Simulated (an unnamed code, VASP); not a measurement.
# How long does r²SCAN take for TaSb?

The system is a crystal of composition TaSb. A run at the r²SCAN level (2 atoms, 5×5×5 k mesh) finished in 35 s in VASP, with 1 MPI rank on an Intel Xeon Platinum 8481C (Sapphire Rapids).

Cell: 2 atoms, space group Fm-3m, edges of 4.062 Å, angles of 60°, 23.69 Å³ per atom. Single points, run with VASP 6.6.1. Settings: a 5×5×5 k mesh. Hardware for each run: 1 MPI rank on an Intel Xeon Platinum 8481C (Sapphire Rapids).

| Method | Basis | Gap (eV) | Pressure (GPa) | Wall time | Notes |
| --- | --- | --- | --- | --- | --- |
| PBE+U | PAW (Sb, Ta_pv), 500 eV | none | −3.6 | 13 s | U = 1 eV on Ta; no spin polarisation |
| revPBE+U+SOC | PAW (Sb, Ta_pv), 500 eV | – | −0.6 | 97 s | U = 2 eV on Ta; noncollinear spin; also populations and fields on a grid |
| r²SCAN | PAW (Sb, Ta_pv), 550 eV | none | −6.1 | 35 s | no spin polarisation |

No ratio to PBE+U is drawn for r²SCAN, since the runs differ in settings. The time of r²SCAN includes a first step with PBE, which took 7.3 s. A busy host probably lengthened the run of revPBE+U+SOC.

Starting cell: 2 atoms, space group Fm-3m, edges of 3.678 Å, angles of 60°, 17.58 Å³ per atom. Relaxation of cell and atoms, computed with the unnamed code. Settings: plane waves to 500 eV with PAW; a 6×6×6 k mesh; no spin polarisation. r²SCAN result: relaxed volume 22.28 Å³/atom, no gap.

Each step of the r²SCAN (VASP) run was launched with `mpirun -np 1 vasp_std > vasp.out`.

Each time is the wall time of a single run on a host shared with other jobs, which makes it rough. Results belong to these settings; their convergence is not shown here.
